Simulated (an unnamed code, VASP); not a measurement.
# Timings for Ca2SeO: PBE, G₀W₀@PBE and more

The system is a crystal of composition Ca2SeO. A run at the G₀W₀@PBE level (4 atoms, 4×4×2 k mesh) needed 12 min in VASP, with 1 MPI rank on an Intel Xeon.

Cell: 4 atoms, space group P4/mmm, edges of 3.883, 3.883 and 5.494 Å, angles of 90°, 20.71 Å³ per atom. Single points, computed with VASP 6.6.1. Settings: no spin polarisation.

| Method | Basis | k mesh | Gap (eV) | Pressure (GPa) | Wall time | Hardware | Notes |
| --- | --- | --- | --- | --- | --- | --- | --- |
| PBE | PAW (Ca_sv, O, Se), 520 eV | 4×4×2 | 2.04 | 1.5 | 14 s | 1 MPI rank, AMD EPYC 9R45 (Zen 5) | also forces and stress |
| r²SCAN | PAW (Ca_sv, O, Se), 520 eV | 4×4×2 | 2.51 | 0.6 | 70 s | 1 MPI rank, AMD EPYC 9R45 (Zen 5) | also forces, stress and fields on a grid |
| HSE06 | PAW (Ca_sv, O, Se), 520 eV | 4×4×2 | 3.23 | 0.6 | 12 min | 1 MPI rank, AMD EPYC 9R45 (Zen 5) | also forces and stress |
| HSE06 | PAW (Ca_sv, O, Se), 520 eV | 4×4×4 | 3.24 | 0.4 | 51 min | 1 MPI rank, AMD EPYC (Zen 5) | also forces and stress |
| G₀W₀@LDA | PAW (Ca_sv_GW, O_GW, Se_GW), 500 eV | 4×4×2 | 3.58 | – | 20 min | 1 MPI rank, Intel Xeon Platinum 8481C (Sapphire Rapids) | 327 bands; screening to 140 eV; PRECFOCK = Fast |
| G₀W₀@PBE | PAW (Ca_sv_GW, O_GW, Se_GW), 500 eV | 4×4×2 | 3.51 | – | 12 min | 1 MPI rank, Intel Xeon | 361 bands; screening to 150 eV; PRECFOCK = Fast |
| G₀W₀@r²SCAN | PAW (Ca_sv_GW, O_GW, Se_GW), 500 eV | 4×4×2 | 3.71 | – | 13 min | 1 MPI rank, Intel Xeon | 327 bands; screening to 140 eV; PRECFOCK = Fast |

With matching settings and hardware, HSE06 (4×4×2 mesh) took about 53 times as long as PBE. No ratio to PBE is drawn for the other higher levels, since the runs differ in hardware or settings. The gap is 1.19 eV wider with HSE06 (4×4×2 mesh) than with PBE. The 3.58 eV of G₀W₀@LDA is a quasiparticle gap; its starting point has 1.97 eV. The times of r²SCAN, HSE06 (4×4×2 mesh) and HSE06 (4×4×4 mesh) include a first step with PBE, which took 12 s, 13 s and 21 s. Of the 13 min for G₀W₀@r²SCAN, the GW step itself took 7.6 min.

The cell is the same as above. Single points, computed with the unnamed code. Settings: no spin polarisation.

| Method | Basis | k mesh | Gap (eV) | Pressure (GPa) | Notes |
| --- | --- | --- | --- | --- | --- |
| PBE | PAW, 420 eV | 6×6×6 | 2.06 | 1.0 | also forces, stress and bands on a path |
| r²SCAN | PAW, 500 eV | 6×6×4 | 2.51 | 0.0 | also forces and stress |
| HSE06 | PAW, 420 eV | 4×4×2 | 3.23 | 0.4 | also forces and stress |
| G₀W₀@PBE | PAW, 420 eV | 4×4×2 | 3.60 | – | 572 empty bands; screening to 210 eV; contour deformation |

No ratio to PBE is drawn for r²SCAN, HSE06 or G₀W₀@PBE, since the runs differ in hardware or settings. The 3.60 eV of G₀W₀@PBE is a quasiparticle gap; its starting point has 2.06 eV.

Starting cell: 4 atoms, space group P4/mmm, edges of 3.903, 3.903 and 5.526 Å, angles of 90°, 21.04 Å³ per atom. Relaxation of cell and atoms, computed with VASP 6.6.1. Settings: plane waves to 600 eV with PAW (Ca_sv, O, Se); a 6×6×4 k mesh; no spin polarisation. r²SCAN took 5.6 min with 1 MPI rank on an AMD EPYC 9R45 (Zen 5). Result: relaxed volume 20.81 Å³/atom, gap 2.52 eV.

The time of r²SCAN includes a first step with PBE, which took 26 s.

Each step of the G₀W₀@PBE (VASP) run was launched with `mpirun -np 1 vasp_std > vasp.out`.

Each time is the wall time of a single run on a shared host, where other jobs can slow it. Gaps are read on the k mesh, which can miss the band edges. The results hold for the settings shown, and need not be converged.
